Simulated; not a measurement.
Timings for CAs: PBE, CCSDT(Q) and more

CAs has 2 atoms, and is taken here with a charge of +1 and with spin multiplicity 5, which need not be its ground state. A run at the CCSDT(Q)/cc-pVTZ level (73 basis functions) took 98 s, on 1 thread of an AMD EPYC. Every run below took under five minutes.

Neighbour distances: C–As 1.74 Å. Single points, run with an electronic-structure code. Each run used 1 thread of an AMD EPYC.

Method    Basis                   Energy (hartree)  Correlation energy (hartree)  Wall time  Notes
BLYP      cc-pVTZ (73 functions)  −2273.45151       –                             5.5 s      unrestricted
PBE       cc-pVTZ (73 functions)  −2273.02121       –                             6.5 s      unrestricted
B97M-V    cc-pVTZ (73 functions)  −2272.99824       –                             16 s       unrestricted
r²SCAN    cc-pVTZ (73 functions)  −2273.38076       –                             11 s       unrestricted
HF        cc-pVTZ (73 functions)  −2271.61458       –                             3.7 s      unrestricted
B3LYP     cc-pVTZ (73 functions)  −2273.44713       –                             5.5 s      unrestricted
PBE0      cc-pVTZ (73 functions)  −2273.09133       –                             3.7 s      unrestricted
ωB97M-V   cc-pVTZ (73 functions)  −2273.27501       –                             13 s       unrestricted
B2PLYP    cc-pVTZ (73 functions)  −2272.96511       –                             8.0 s      15 frozen orbitals; unrestricted
MP2       6-31G* (50 functions)   −2271.54303       −0.27992                      3.0 s      10 frozen orbitals; restricted open-shell; density fitting
RPA@PBE   cc-pVTZ (73 functions)  −2271.90276       −0.31791                      10 s       15 frozen orbitals; unrestricted
CCSD(T)   cc-pVTZ (73 functions)  −2271.79468       −0.18010                      10 s       15 frozen orbitals; unrestricted
CCSDT(Q)  cc-pVTZ (73 functions)  −2271.79667       −0.18208                      98 s       15 frozen orbitals; unrestricted

No ratio to PBE/cc-pVTZ is drawn for the higher levels, because of different settings or searches for a lower state. CCSDT(Q)/cc-pVTZ lies 1.99 millihartree below CCSD(T)/cc-pVTZ.

The CCSDT(Q)/cc-pVTZ run was launched with:
    dft run in.yaml --threads 1 --pin off --events-out ev --progress --plain --max-ram 2393MiB

Each time is the wall time of a single run on a shared host, where other jobs can slow it. The times of the program are those of a development build of December 2026. Unless noted, its times include a search for a lower state from other starts. The results hold for the settings shown, and need not be converged.
